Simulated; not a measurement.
# The cost of calculations on Hg3CdSe4

The system is a crystal of composition Hg3CdSe4. A run at the r²SCAN level (8 atoms, 8×8×4 k mesh) took 1.9 min, on 4 threads of an Intel Xeon Platinum 8488C (Sapphire Rapids).

Cell: 8 atoms, space group P-4m2, edges of 4.420, 4.420 and 12.465 Å, angles of 90°, 30.44 Å³ per atom. Single points with forces and stress, computed with an electronic-structure code. Settings: no spin polarisation. Each run used 4 threads of an Intel Xeon Platinum 8488C (Sapphire Rapids).
- PBE (plane waves to 420 eV with PAW; 4×4×2 mesh): 3.6 s; no gap, pressure 0.1 GPa, largest force 0.005 eV/Å
- r²SCAN (plane waves to 500 eV with PAW; 8×8×4 mesh; also bands on a path, DOS, Bader charges and populations): 1.9 min; no gap, pressure −1.6 GPa, largest force 0.012 eV/Å

No ratio is drawn from the two times, since the runs differ in settings.

The r²SCAN run was launched with `dft run input.yaml --threads 4 --pin off --max-ram 8192MiB --backend cpu --events-out ev --progress --plain --runs-dir out`.

Times are wall-clock times, each measured once on a host shared with other jobs, which makes it rough. The times of the program are those of a development build of December 2026. The results hold for the settings shown, and need not be converged.
